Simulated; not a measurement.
# How long does CCSD(T) take for CH3NOSi?

CH3NOSi (SMILES N=C1O[SiH2]1) has 7 atoms, and is taken here as neutral and with spin multiplicity 1. A run at the CCSD(T)/def2-TZVPP level (177 basis functions) finished in 39 s, on 2 threads of an Arm Neoverse V2. Every run below took under a minute.

Neighbour distances include: Si–O 1.70 Å, Si–C 1.81 Å, C–O 1.38 Å, C–N 1.25 Å. Single points, run with an electronic-structure code. Each one ran with 2 threads of an Arm Neoverse V2.

| Method | Basis | Energy (hartree) | Correlation energy (hartree) | HOMO–LUMO gap (eV) | Dipole (D) | Wall time | Notes |
| --- | --- | --- | --- | --- | --- | --- | --- |
| LDA | def2-TZVPP (177 functions) | −456.92833 | – | 3.79 | – | 1.0 s |  |
| BLYP-D4 | def2-TZVPP (177 functions) | −459.39718 | – | 3.84 | – | 1.6 s |  |
| B97M-V | def2-TZVPP (177 functions) | −459.31677 | – | 4.36 | – | 7.5 s |  |
| r²SCAN-D4 | def2-TZVPP (177 functions) | −459.30876 | – | 4.36 | 3.70 | 4.4 s | also forces |
| BHLYP-D4 | def2-TZVPP (177 functions) | −459.32759 | – | 8.00 | – | 2.3 s |  |
| HSE06-D4 | def2-TZVPP (177 functions) | −459.09707 | – | 5.18 | – | 2.5 s |  |
| PBE0-D4 | def2-TZVPP (177 functions) | −459.11177 | – | 5.95 | – | 2.3 s |  |
| B2PLYP | def2-TZVPP (177 functions) | −459.17836 | – | – | – | 4.2 s | 8 frozen orbitals |
| MP2 | def2-QZVPP (331 functions) | −458.67117 | −0.75874 | – | – | 13 s | 8 frozen orbitals |
| RPA@PBE | def2-TZVPP (177 functions) | −458.97078 | −1.13149 | – | – | 5.5 s | 8 frozen orbitals |
| CCSD(T) | def2-TZVPP (177 functions) | −458.65372 | −0.75851 | – | – | 39 s | 8 frozen orbitals |

At the same numerical settings on the same kind of machine, B2PLYP/def2-TZVPP took about 4.2 times as long as LDA/def2-TZVPP, RPA@PBE/def2-TZVPP about 5.5 times and CCSD(T)/def2-TZVPP about 39 times. No ratio to LDA/def2-TZVPP is drawn for r²SCAN-D4/def2-TZVPP or MP2/def2-QZVPP, since the runs differ in settings.

The CCSD(T)/def2-TZVPP run was launched with `dft run in.yaml --threads 2 --pin off --events-out ev --progress --plain --max-ram 4352MiB`.

Times are wall-clock times, each measured once on a host shared with other jobs, which makes it rough. The times of the program are those of a development build of December 2026. Unless noted, its times include a search for a lower state from other starts. Results belong to these settings; their convergence is not shown here.
